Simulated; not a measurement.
CH4GaInSi at 4 levels of theory: results, times and hardware

CH4GaInSi has 8 atoms, and is taken here as neutral and with spin multiplicity 1. A run at the CCSD(T)/def2-SVP level (110 basis functions) finished in 9.6 s, on 2 threads of an Intel Xeon Platinum 8375C (Ice Lake).

Neighbour distances include: In–C 2.29 Å, Ga–C 2.00 Å, Si–C 1.85 Å, Si–H 1.50 to 1.52 Å. Single points, computed with an electronic-structure code. Settings: core potential. Each run used 2 threads of an Intel Xeon Platinum 8375C (Ice Lake).

Method   Basis                       Energy (hartree)  Correlation energy (hartree)  HOMO–LUMO gap (eV)  Dipole (D)  Wall time  Notes
PBE0     def2-TZVPD (226 functions)  −2444.58623       –                             3.65                1.99        8.7 s      also forces
MP2      def2-TZVPP (227 functions)  −2442.38721       −0.78045                      –                   –           6.9 s      19 frozen orbitals
CCSD(T)  def2-SVP (110 functions)    −2441.77286       −0.56615                      –                   –           9.6 s      19 frozen orbitals

No ratio to PBE0/def2-TZVPD is drawn for MP2/def2-TZVPP or CCSD(T)/def2-SVP, since the runs differ in settings.

Another geometry was used too. Neighbour distances include: In–C 2.35 Å, Ga–C 2.12 Å, Si–C 1.88 Å, Si–H 1.48 to 1.52 Å. Single point, computed with an electronic-structure code. Settings: def2-SVP (110 functions); no search from other starts; core potential. r²SCAN-D4 took 1.5 s on 2 threads of an Intel Xeon Platinum 8375C (Ice Lake). Result: energy −2444.61736 hartree, HOMO–LUMO gap 2.64 eV.

The CCSD(T)/def2-SVP run was launched with:
    dft run input.yaml --threads 2 --pin off --max-ram 4350MiB --events-out events.jsonl --progress --plain --runs-dir runs

Each time is the wall time of a single run on a shared host, where other jobs can slow it. The program was a development build of December 2026, and later builds may differ in speed. Unless noted, its times include a search for a lower state from other starts. The results hold for the settings shown, and need not be converged.
